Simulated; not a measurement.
# What PBE and PBE0 cost for C5H15NO3Ti

C5H15NO3Ti has 25 atoms, and is taken here with a charge of +1 and with spin multiplicity 2. A run at the PBE0-D4/def2-TZVP level (414 basis functions) finished in 63 s, on 4 threads of an Arm Neoverse V1.

Neighbour distances include: Ti–O 1.80 Å, Ti–N 1.89 Å, Ti–C 2.94 Å, C–O 1.39 Å. Single points, run with an electronic-structure code. Settings: def2-TZVP (414 functions); unrestricted; no search from other starts. Each one ran with 4 threads of an Arm Neoverse V1.
- PBE-D4 (started from an earlier run): 23 s; energy −1328.75608 hartree
- HF (started from an earlier run): 50 s; energy −1325.58491 hartree
- PBE0-D4: 63 s; energy −1328.77350 hartree

No ratio to PBE-D4 is drawn for PBE0-D4, since the runs differ in settings.

The PBE0-D4 run was launched with `dft run in.yaml --threads 4 --pin off --events-out ev --progress --plain --max-ram 6963MiB`.

Times are wall-clock times, each measured once on a shared host, where other jobs can slow it. The times of the program are those of a development build of December 2026. The results hold for the settings shown, and need not be converged.
